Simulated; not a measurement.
# The cost of calculations on C31NH

The system is a supercell of composition C31NH. A run at the HSE06 level (33 atoms, 1×1×1 shifted k mesh) finished in 8.5 s, on 8 threads of an Arm Neoverse V1, building on an earlier run. Every run below took under ten seconds.

Cell: 33 atoms, edges of 6.186 Å, angles of 109.5°, 5.52 Å³ per atom. Single points with forces, run with an electronic-structure code. Settings: a 1×1×1 shifted k mesh; no spin polarisation. Hardware for each run: 8 threads of an Arm Neoverse V1.
- PBE (plane waves to 550 eV with PAW (an earlier set)): 1.3 s; gap 5.20 eV, largest force 0.019 eV/Å
- r²SCAN (plane waves to 500 eV with PAW (an earlier set)): 2.6 s; gap 5.62 eV, largest force 0.645 eV/Å
- HSE06 (plane waves to 420 eV with PAW (an earlier set); started from an earlier run; also populations and analysis of states): 8.5 s; gap 6.76 eV, largest force 0.660 eV/Å

No ratio to PBE is drawn for r²SCAN or HSE06, since the runs differ in settings.

The HSE06 run was launched with `dft run input.yaml --threads 8 --pin off --max-ram 19783MiB --backend cpu --events-out ev --progress --plain --runs-dir out`.

Times are wall-clock times, each measured once on a host shared with other jobs, which makes it rough. The times of the program are those of a development build of December 2026. Gaps lie between the cell's highest filled and lowest empty level on the k mesh. The 1×1×1 mesh is coarse, and a denser one would cost more. The results hold for the settings shown, and need not be converged.
